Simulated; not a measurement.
# What PBE and HSE06 cost for MnAl31N32

The system is a supercell of composition MnAl31N32. A run at the HSE06 level (64 atoms, 1×1×1 shifted k mesh) took 5.3 min, on 7 threads of an Arm Neoverse V2. Every run below took under ten minutes.

Cell: 64 atoms, edges of 8.755 Å, angles of 90°, 10.49 Å³ per atom. Single points with forces, populations and analysis of states, run with an electronic-structure code. Settings: a 1×1×1 shifted k mesh; spin-polarised; symmetry off.

| Method | Basis | Gap (eV) | Largest force (eV/Å) | Net moment (μB) | Wall time | Hardware |
| --- | --- | --- | --- | --- | --- | --- |
| LDA | PAW, 420 eV | 0.11 | 0.088 | 4.00 | 20 s | 1 × NVIDIA H100 + 2 threads, AMD EPYC 7R13 (Zen 3) |
| PBE | PAW, 420 eV | 0.22 | 0.189 | 4.00 | 22 s | 1 × NVIDIA H100 + 2 threads, AMD EPYC 7R13 (Zen 3) |
| r²SCAN | PAW, 500 eV | 0.50 | 0.434 | 4.00 | 24 s | 1 × NVIDIA H100 + 2 threads, AMD EPYC 7R13 (Zen 3) |
| HSE06 | PAW, 420 eV | 1.83 | 0.466 | 4.00 | 5.3 min | 7 threads, Arm Neoverse V2 |
| PBE0 | PAW, 420 eV | 2.61 | 0.460 | 4.00 | 2.3 min | 1 × NVIDIA H100 + 2 threads, AMD EPYC 7R13 (Zen 3) |

No ratio to PBE is drawn for r²SCAN, HSE06 or PBE0, because of different hardware or settings or searches for a lower state. The gap is 1.61 eV wider with HSE06 than with PBE.

The HSE06 run was launched with `dft run in.yaml --threads 7 --pin off --max-ram 13300MiB --runs-dir r --events-out ev --progress --plain`.

Times are wall-clock times, each measured once on a shared host, where other jobs can slow it. Other jobs may have used the GPU too. The times of the program are those of a development build of December 2026. With spin, its times can include a search for a lower state. Gaps lie between the cell's highest filled and lowest empty level on the k mesh. The 1×1×1 mesh is coarse, and a denser one would cost more. Results belong to these settings; their convergence is not shown here.
